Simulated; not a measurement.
# CHBN: results and run times by method

CHBN (SMILES B#C[NH]) has 4 atoms, and is taken here as neutral and with spin multiplicity 2. A run at the CCSD(T)/def2-TZVPP level (107 basis functions) finished in 21 s, on 2 threads of an Arm Neoverse V1. Every run below took under a minute.

Neighbour distances: C–N 1.20 Å, B–C 1.50 Å, N–H 1.02 Å. Single points, computed with an electronic-structure code. Settings: def2-TZVPP (107 functions); unrestricted. Hardware for each run: 2 threads of an Arm Neoverse V1.

| Method | Energy (hartree) | Correlation energy (hartree) | Wall time | Notes |
| --- | --- | --- | --- | --- |
| PBE-D4 | −118.01058 | – | 6.0 s |  |
| r²SCAN-D4 | −118.09451 | – | 9.5 s |  |
| B3LYP-D4 | −118.16957 | – | 4.6 s |  |
| PBE0-D4 | −118.01209 | – | 7.0 s |  |
| ωB97M-V | −118.11769 | – | 13 s |  |
| CCSD(T) | −117.89749 | −0.43439 | 21 s | 3 frozen orbitals |

No ratio to PBE-D4 is drawn for the higher levels, because of different settings or searches for a lower state. ⟨S²⟩ of the unrestricted determinant reaches 1.40, against 0.75 for a pure spin state. The T1 diagnostic reaches 0.074, so coupled cluster is less dependable here than usual.

The CCSD(T) run was launched with `dft run in.yaml --threads 2 --pin off --events-out ev --progress --plain --max-ram 4352MiB`.

Times are wall-clock times, each measured once on a host shared with other jobs, which makes it rough. The times of the program are those of a development build of December 2026. Unless noted, its times include a search for a lower state from other starts. The results hold for the settings shown, and need not be converged.
